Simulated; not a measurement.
CH5O3Y: results and run times by method

CH5O3Y (SMILES C[O][Y]([OH])[OH]) has 10 atoms, and is taken here as neutral and with spin multiplicity 1. A run at the CCSD(T)/def2-TZVPP level (250 basis functions) needed 4.7 min, on 4 threads of an Arm Neoverse V1. Every run below took under five minutes.

Neighbour distances: Y–O 2.03 Å, C–O 1.38 Å, O–H 0.95 Å, C–H 1.10 Å. Single points, computed with an electronic-structure code. Settings: core potential. Each run used 4 threads of an Arm Neoverse V1.

Method      Basis                       Energy (hartree)  Correlation energy (hartree)  HOMO–LUMO gap (eV)  Dipole (D)  Wall time  Notes
LDA         def2-TZVPP (250 functions)  −303.30817        –                             3.64                –           1.4 s
revPBE-D4   def2-TZVPP (250 functions)  −305.37433        –                             3.69                –           2.5 s
B97M-V      def2-TZVPP (250 functions)  −305.35566        –                             4.19                –           11 s
r²SCAN-D4   def2-TZVPP (250 functions)  −305.29820        –                             4.42                0.35        6.5 s      also forces
HSE06-D4    def2-TZVPP (250 functions)  −305.10192        –                             5.15                –           3.1 s
PBE0-D4     def2-TZVPP (250 functions)  −305.11637        –                             5.92                –           2.8 s
r²SCANh-D4  def2-TZVPP (250 functions)  −305.26983        –                             5.23                –           4.7 s
PBE-QIDH    def2-TZVPP (250 functions)  −305.02665        –                             –                   –           6.0 s      4 frozen orbitals
MP2         def2-QZVPP (459 functions)  −304.86928        −1.28710                      –                   –           17 s       4 frozen orbitals
RPA@PBE     def2-TZVPP (250 functions)  −305.28136        −1.78411                      –                   –           6.5 s      4 frozen orbitals
CCSD(T)     def2-TZVPP (250 functions)  −304.78828        −1.22324                      –                   –           4.7 min    4 frozen orbitals

At the same numerical settings on the same kind of machine, PBE-QIDH/def2-TZVPP took about 4.4 times as long as LDA/def2-TZVPP, RPA@PBE/def2-TZVPP about 4.8 times and CCSD(T)/def2-TZVPP about 210 times. No ratio to LDA/def2-TZVPP is drawn for r²SCAN-D4/def2-TZVPP or MP2/def2-QZVPP, since the runs differ in settings.

The CCSD(T)/def2-TZVPP run was launched with:
    dft run in.yaml --threads 4 --pin off --events-out ev --progress --plain --max-ram 10444MiB

Each time is the wall time of a single run on a shared host, where other jobs can slow it. The times of the program are those of a development build of December 2026. Unless noted, its times include a search for a lower state from other starts. Results belong to these settings; their convergence is not shown here.
